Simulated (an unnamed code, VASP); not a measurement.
# Timings for AlBP2: PBE, G₀W₀@PBE and more

The system is a crystal of composition AlBP2. A run at the G₀W₀@PBE level (4 atoms, 4×4×4 k mesh) took 69 s in the unnamed code, on 2 threads of an Arm Neoverse V1.

Cell: 4 atoms, space group P-4m2, edges of 3.492, 3.492 and 5.214 Å, angles of 90°, 15.89 Å³ per atom. Single points, computed with the unnamed code. Settings: no spin polarisation.

| Method | Basis | k mesh | Gap (eV) | Pressure (GPa) | Largest force (eV/Å) | Correlation energy (eV/atom) | Wall time | Hardware | Notes |
| --- | --- | --- | --- | --- | --- | --- | --- | --- | --- |
| PBE | PAW, 420 eV | 8×8×6 | 0.78 | 1.1 | 0.163 | – | 5.7 s | 2 threads, Arm Neoverse V1 | also forces, stress and bands on a path |
| r²SCAN | PAW, 500 eV | 6×6×4 | 1.04 | 0.0 | 0.002 | – | 4.0 s | 2 threads, Arm Neoverse V1 | also forces and stress |
| HSE06 | PAW, 420 eV | 4×4×4 | 1.53 | −0.4 | 0.126 | – | 25 s | 4 threads, AMD EPYC 7R43 (Zen 3) | also forces, stress and bands on a path |
| PBE0 | PAW, 420 eV | 6×6×4 | 2.19 | −0.9 | 0.096 | – | 71 s | 2 threads, Arm Neoverse V1 | also forces, stress and bands on a path |
| RPA@PBE | norm-conserving potentials, 1116 eV | 4×4×2 | – | – | – | −6.461 | 4.4 min | 1 × NVIDIA H100 + 2 threads, AMD EPYC 7R13 (Zen 3) | response to 264 eV, extrapolated; also fields on a grid |
| G₀W₀@PBE | PAW, 420 eV | 4×4×4 | 1.47 | – | – | – | 69 s | 2 threads, Arm Neoverse V1 | 189 empty bands; screening to 120 eV; contour deformation |

No ratio to PBE is drawn for the higher levels, since the runs differ in hardware or settings. The 1.47 eV of G₀W₀@PBE is a quasiparticle gap; its starting point has 0.78 eV.

The cell is the same as above. Single points, run with VASP 6.6.1. Settings: a 4×4×4 k mesh; no spin polarisation.

| Method | Basis | Gap (eV) | Pressure (GPa) | Largest force (eV/Å) | Notes |
| --- | --- | --- | --- | --- | --- |
| PBE | PAW (Al, B, P), 500 eV | 0.78 | 1.4 | 0.185 | also forces, stress and fields on a grid |
| r²SCAN | PAW (Al, B, P), 550 eV | 1.05 | −0.1 | 0.002 | also forces and stress |
| HSE06 | PAW (Al, B, P), 420 eV | 1.53 | −0.8 | 0.119 | also forces and stress |
| G₀W₀@PBE | PAW (Al_GW, B_GW, P_GW), 500 eV | 1.46 | – | – | 92 bands; screening to 150 eV; PRECFOCK = Fast |

The 1.46 eV of G₀W₀@PBE is a quasiparticle gap; its starting point has 0.78 eV.

Starting cell: 4 atoms, space group P-4m2, edges of 3.499, 3.499 and 5.239 Å, angles of 90°, 16.04 Å³ per atom. Relaxation of cell and atoms, computed with VASP 6.6.1. Settings: plane waves to 550 eV with PAW (Al, B, P); a 6×6×4 k mesh; no spin polarisation. r²SCAN result: relaxed volume 15.85 Å³/atom, gap 1.04 eV.

The G₀W₀@PBE (unnamed code) run was launched with `dft run input.yaml --threads 2 --pin off --max-ram 2211MiB --backend cpu --events-out ev --progress --plain --runs-dir out`.

Each time is the wall time of a single run on a shared host, where other jobs can slow it. Other jobs may have used the GPU too. The unnamed code was a development build of December 2026, and later builds may differ in speed. Gaps are read on the k mesh, which can miss the band edges. The results hold for the settings shown, and need not be converged.
